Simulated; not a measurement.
# Timings for ScCl3: PBE, B3LYP and more

ScCl3 has 4 atoms, and is taken here with a charge of +1 and with spin multiplicity 2. A run at the B3LYP-D4/def2-TZVP level (156 basis functions) finished in 8.5 s, on 2 threads of an Arm Neoverse V1, building on an earlier run. Every run below took under a minute.

Neighbour distances: Sc–Cl 2.27 Å. Single points, computed with an electronic-structure code. Settings: def2-TZVP (156 functions); unrestricted; no search from other starts; started from an earlier run. Hardware for each run: 2 threads of an Arm Neoverse V1.
- BLYP-D4: 7.0 s; energy −2141.23946 hartree
- PBE-D4: 5.5 s; energy −2140.43218 hartree
- r²SCAN-D4: 15 s; energy −2141.08343 hartree
- B3LYP-D4: 8.5 s; energy −2141.26303 hartree
- BHLYP-D4: 14 s; energy −2141.17359 hartree
- PBE0-D4: 9.0 s; energy −2140.54986 hartree

No ratio to PBE-D4 is drawn for the higher levels, because of a start from an earlier run.

The B3LYP-D4 run was launched with `dft run in.yaml --threads 2 --pin off --events-out ev --progress --plain --max-ram 4352MiB`.

Each time is the wall time of a single run on a shared host, where other jobs can slow it. The times of the program are those of a development build of December 2026. The results hold for the settings shown, and need not be converged.
